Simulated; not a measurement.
# Timings for CClOSi: r²SCAN, CCSD(T) and more

CClOSi (SMILES [O-]C#[Si]Cl) has 4 atoms, and is taken here with a charge of −1 and with spin multiplicity 3, which need not be its ground state. A run at the CCSD(T)/def2-SVPD level (94 basis functions) took 42 s, on 1 thread of an Intel Xeon at 2.5 GHz (Skylake/Cascade Lake). Every run below took under a minute.

Neighbour distances: Si–Cl 2.28 Å, Si–C 1.91 Å, C–O 1.21 Å. Single points, run with an electronic-structure code. Settings: unrestricted. Each one ran with 1 thread of an Intel Xeon at 2.5 GHz (Skylake/Cascade Lake).
- PBE0 (def2-TZVPD, 166 functions; also forces): 19 s; energy −862.71533 hartree
- MP2 (def2-TZVPPD, 176 functions; 12 frozen orbitals): 25 s; energy −861.89622 hartree, correlation energy −0.65094 hartree
- CCSD(T) (def2-SVPD, 94 functions; 12 frozen orbitals): 42 s; energy −861.44896 hartree, correlation energy −0.58305 hartree

No ratio to PBE0/def2-TZVPD is drawn for MP2/def2-TZVPPD or CCSD(T)/def2-SVPD, since the runs differ in settings. The highest filled level lies above zero in at least one run, where the extra charge is then held only by the finite basis.

Another geometry was used too. Neighbour distances: Si–Cl 2.39 Å, Si–C 1.81 Å, C–O 1.24 Å. Single point, run with an electronic-structure code. Settings: def2-SVPD (94 functions); unrestricted; no search from other starts. r²SCAN-D4 took 5.4 s on 1 thread of an Intel Xeon at 2.5 GHz (Skylake/Cascade Lake). Result: energy −862.62406 hartree.

The CCSD(T)/def2-SVPD run was launched with `dft run input.yaml --threads 1 --pin off --max-ram 2610MiB --events-out events.jsonl --progress --plain --runs-dir runs`.

Times are wall-clock times, each measured once on a host shared with other jobs, which makes it rough. The program was a development build of December 2026, and later builds may differ in speed. Unless noted, its times include a search for a lower state from other starts. The results hold for the settings shown, and need not be converged.
